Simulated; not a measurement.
BGeHO at 13 levels of theory: results, times and hardware

BGeHO has 4 atoms, and is taken here as neutral and with spin multiplicity 1. A run at the CCSDTQ/cc-pVDZ level (60 basis functions) finished in 38 s, on one NVIDIA H100 GPU and 2 threads of an AMD EPYC 7R13 (Zen 3). Every run below took under a minute.

Neighbour distances: Ge–O 1.84 Å, B–O 1.28 Å, Ge–H 1.60 Å. Single points, computed with an electronic-structure code.

Method    Basis                    Energy (hartree)  Correlation energy (hartree)  HOMO–LUMO gap (eV)  Dipole (D)  Wall time  Hardware                                            Notes
PBE       cc-pVDZ (60 functions)   −2177.17197       –                             0.84                –           1.5 s      1 thread, AMD EPYC 7R13 (Zen 3)
revPBE    cc-pVDZ (60 functions)   −2177.41854       –                             –                   –           1.6 s      1 thread, AMD EPYC 7R13 (Zen 3)
r²SCAN    cc-pVDZ (60 functions)   −2177.53673       –                             –                   4.35        3.7 s      1 thread, AMD EPYC 7R13 (Zen 3)                     also forces
HF        cc-pVDZ (60 functions)   −2175.44607       –                             –                   –           3.6 s      1 thread, AMD EPYC 7R13 (Zen 3)                     unrestricted
B3LYP     cc-pVDZ (60 functions)   −2177.66295       –                             –                   –           1.1 s      1 thread, AMD EPYC 7R13 (Zen 3)
PBE0      cc-pVDZ (60 functions)   −2177.22604       –                             2.86                4.44        1.4 s      1 thread, AMD EPYC 7R13 (Zen 3)                     also forces
ωB97M-V   cc-pVDZ (60 functions)   −2177.47345       –                             7.08                4.45        4.2 s      1 thread, AMD EPYC 7R13 (Zen 3)                     also forces
B2PLYP    cc-pVDZ (60 functions)   −2177.10530       –                             –                   –           1.6 s      1 thread, AMD EPYC 7R13 (Zen 3)                     16 frozen orbitals
RPA@PBE   cc-pVDZ (60 functions)   −2175.94397       −0.53744                      –                   –           2.7 s      1 thread, AMD EPYC 7R13 (Zen 3)                     16 frozen orbitals
CCSD(T)   cc-pVDZ (60 functions)   −2175.80480       −0.35873                      –                   –           2.5 s      1 thread, AMD EPYC 7R13 (Zen 3)                     16 frozen orbitals; also forces
CCSD(T)   cc-pVTZ (117 functions)  −2175.99216       −0.43850                      –                   –           4.1 s      1 thread, AMD EPYC 7R13 (Zen 3)                     16 frozen orbitals
BCCD(T)   cc-pVDZ (60 functions)   −2175.80507       −0.35900                      –                   –           1.3 s      1 thread, AMD EPYC 7R13 (Zen 3)                     16 frozen orbitals
CCSDT(Q)  cc-pVDZ (60 functions)   −2175.80672       −0.36064                      –                   –           15 s       1 thread, AMD EPYC 7R13 (Zen 3)                     16 frozen orbitals
CCSDTQ    cc-pVDZ (60 functions)   −2175.80663       −0.36055                      –                   –           38 s       1 × NVIDIA H100 + 2 threads, AMD EPYC 7R13 (Zen 3)  16 frozen orbitals

On like hardware and at like settings, RPA@PBE/cc-pVDZ took about 1.9 times as long as PBE/cc-pVDZ, BCCD(T)/cc-pVDZ about 0.89 times and CCSDT(Q)/cc-pVDZ about 9.8 times. A ratio under one can come from fewer iterations or a quieter host. No ratio to PBE/cc-pVDZ is drawn for some of the others, since the runs differ in hardware or settings. CCSDTQ/cc-pVDZ lies 1.83 millihartree below CCSD(T)/cc-pVDZ.

The CCSDTQ/cc-pVDZ run was launched with:
    dft run in.yaml --threads 2 --pin off --events-out ev --progress --plain --max-ram 15360MiB --backend cuda --devices 0, --max-vram 18GiB

Each time is the wall time of a single run on a shared host, where other jobs can slow it. Other jobs may have used the GPU too. The program was a development build of December 2026, and later builds may differ in speed. Unless noted, its times include a search for a lower state from other starts. The results hold for the settings shown, and need not be converged.
